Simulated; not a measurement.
# The cost of calculations on CH6BClO

CH6BClO has 10 atoms, and is taken here as neutral and with spin multiplicity 1. A geometry optimisation at the B3LYP-D4/6-31G* level (76 basis functions) needed 45 s, on 1 thread of an Intel Xeon 6975P-C (Granite Rapids). Every run below took under a minute.

Neighbour distances at the start include: B–O 1.39 Å, B–C 1.57 Å, Cl–H 1.33 Å, O–H 0.97 Å. No bond of normal length joins CH5BO and HCl, which come within 2.21 Å. Geometry optimisation, computed with an electronic-structure code. Settings: 6-31G* (76 functions). B3LYP-D4 took 45 s on 1 thread of an Intel Xeon 6975P-C (Granite Rapids). Result: energy −602.05126 hartree, dipole 4.44 D.

Neighbour distances at the start include: B–O 1.36 Å, B–C 1.57 Å, Cl–H 1.34 Å, O–H 0.97 Å. No bond of normal length joins CH5BO and HCl, which come within 1.86 Å. Geometry optimisation, run with an electronic-structure code. Settings: def2-SVP (90 functions). PBE-D4 took 20 s on 2 threads of an Arm Neoverse V1. Result: energy −601.41915 hartree, dipole 1.92 D.

The B3LYP-D4/6-31G* run was launched with `dft run input.yaml --threads 1 --pin off --max-ram 2048MiB --backend cpu --events-out ev --progress --plain --runs-dir out`.

Times are wall-clock times, each measured once on a host shared with other jobs, which makes it rough. The program was a development build of December 2026, and later builds may differ in speed. Unless noted, its times include a search for a lower state from other starts. The results hold for the settings shown, and need not be converged.
